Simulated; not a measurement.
How long does CCSD(T) take for C2H10GeN2?

C2H10GeN2 (SMILES C[NH][GeH2][NH]C) has 15 atoms, and is taken here as neutral and with spin multiplicity 1. A run at the CCSD(T)/def2-TZVPP level (312 basis functions) took 20 s, on one NVIDIA H100 GPU and 2 threads of an AMD EPYC 7R13 (Zen 3).

Neighbour distances include: Ge–N 1.83 Å, C–N 1.45 Å, Ge–H 1.55 Å, N–H 1.01 Å. Single points, computed with an electronic-structure code. Hardware for each run: one NVIDIA H100 GPU and 2 threads of an AMD EPYC 7R13 (Zen 3).

Method     Basis                       Energy (hartree)  Correlation energy (hartree)  HOMO–LUMO gap (eV)  Dipole (D)  Wall time  Notes
PBE-D4     def2-TZVPP (312 functions)  −2268.25304       –                             5.11                0.22        14 s       also forces
r²SCAN-D4  def2-TZVPP (312 functions)  −2268.69262       –                             5.80                0.19        15 s       also forces
B3LYP-D4   def2-TZVPP (312 functions)  −2268.88773       –                             6.80                0.12        15 s       also forces
PBE0-D4    def2-TZVPP (312 functions)  −2268.33176       –                             7.31                –           13 s
ωB97X-V    def2-TZVPP (312 functions)  −2268.56911       –                             11.66               –           18 s
B2PLYP     def2-TZVPP (312 functions)  −2268.27867       –                             –                   –           17 s       13 frozen orbitals
MP2        def2-QZVPP (617 functions)  −2267.31321       −1.35953                      –                   –           16 s       13 frozen orbitals
CCSD(T)    def2-TZVPP (312 functions)  −2267.03079       −1.12882                      –                   –           20 s       13 frozen orbitals

No ratio to PBE-D4/def2-TZVPP is drawn for the higher levels, because of different settings or a GPU on a shared host. A busy host probably lengthened these runs.

Another geometry was used too. Neighbour distances include: Ge–N 1.83 to 1.84 Å, C–N 1.45 Å, Ge–H 1.54 to 1.55 Å, N–H 1.01 Å. Single points, computed with an electronic-structure code. Settings: def2-TZVPP (312 functions). Each run used 4 threads of an AMD EPYC 7571.

Method   Energy (hartree)  Correlation energy (hartree)  HOMO–LUMO gap (eV)  Wall time  Notes
LDA      −2263.96950       –                             5.08                4.3 s
RPA@PBE  −2267.53549       −1.70434                      –                   19 s       13 frozen orbitals

On like hardware and at like settings, RPA@PBE took about 4.5 times as long as LDA.

The CCSD(T)/def2-TZVPP run was launched with:
    dft run in.yaml --threads 2 --pin off --events-out ev --progress --plain --max-ram 32768MiB --backend cuda --devices 0, --max-vram 18GiB

Each time is the wall time of a single run on a host shared with other jobs, which makes it rough. Other jobs may have used the GPU too. The times of the program are those of a development build of December 2026. Unless noted, its times include a search for a lower state from other starts. Results belong to these settings; their convergence is not shown here.
